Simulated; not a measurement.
What PBE and MP2 cost for WSi6

WSi6 has 7 atoms, and is taken here with a charge of +1 and with spin multiplicity 2. A run at the MP2/def2-TZVP level (262 basis functions) needed 18 s, on 4 threads of an Arm Neoverse V2, building on an earlier run. Every run below took under five minutes.

Neighbour distances: W–Si 2.42 to 2.58 Å, Si–Si 2.27 to 2.60 Å. Single points, computed with an electronic-structure code. Settings: def2-TZVP (262 functions); unrestricted; no search from other starts; core potential; started from an earlier run. Each run used 4 threads of an Arm Neoverse V2.

Method      Energy (hartree)  Correlation energy (hartree)  Wall time  Notes
PBE-D4      −1803.00567       –                             9.0 s      also forces
revPBE-D4   −1803.57388       –                             13 s
r²SCAN-D4   −1803.66405       –                             26 s
HF          −1799.59903       –                             84 s
PBE0-D4     −1803.05897       –                             29 s
r²SCAN0-D4  −1803.55278       –                             2.1 min
MP2         −1800.60996       −1.01089                      18 s       30 frozen orbitals

No ratio to PBE-D4 is drawn for the higher levels, since the runs differ in settings. ⟨S²⟩ of the unrestricted determinant reaches 3.24, against 0.75 for a pure spin state.

The MP2 run was launched with:
    dft run in.yaml --threads 4 --pin off --events-out ev --progress --plain --max-ram 4787MiB

Each time is the wall time of a single run on a host shared with other jobs, which makes it rough. The program was a development build of December 2026, and later builds may differ in speed. Results belong to these settings; their convergence is not shown here.
